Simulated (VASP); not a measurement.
# What PBEsol and r²SCAN cost for Zn2Ga4PO7

The system is a supercell of composition Zn2Ga4PO7. A run at the r²SCAN level (14 atoms, 1×1×2 k mesh) finished in 6.7 min in VASP, with 1 MPI rank on an Intel Xeon (Emerald Rapids).

Cell: 14 atoms, edges of 5.897 Å, angles of 60°, 10.36 Å³ per atom. Single points with forces, stress and populations, run with VASP 6.6.1. Settings: spin-polarised.
- PBEsol (plane waves to 520 eV with PAW (Ga_d, O, P, Zn); 2×2×2 shifted mesh; symmetry off; also fields on a grid): 4.9 min with 1 MPI rank on an Intel Xeon; no gap, pressure 28.4 GPa, largest force 4.225 eV/Å, net moment 0.41 μB
- r²SCAN (plane waves to 580 eV with PAW (Ga_d, O, P, Zn); 1×1×2 mesh): 6.7 min with 1 MPI rank on an Intel Xeon (Emerald Rapids); no gap, pressure 33.3 GPa, largest force 4.087 eV/Å, net moment 0.07 μB

No cost ratio is given, since the runs differ in hardware and settings. The forces show that the atoms are well away from equilibrium. The time of r²SCAN includes a first step with PBE, which took 2.4 min.

Each step of the r²SCAN run was launched with `mpirun -np 1 vasp_std > vasp.out`.

Each time is the wall time of a single run on a shared host, where other jobs can slow it. The 1×1×2 and 2×2×2 meshes are coarse, and a denser one would cost more. The results hold for the settings shown, and need not be converged.
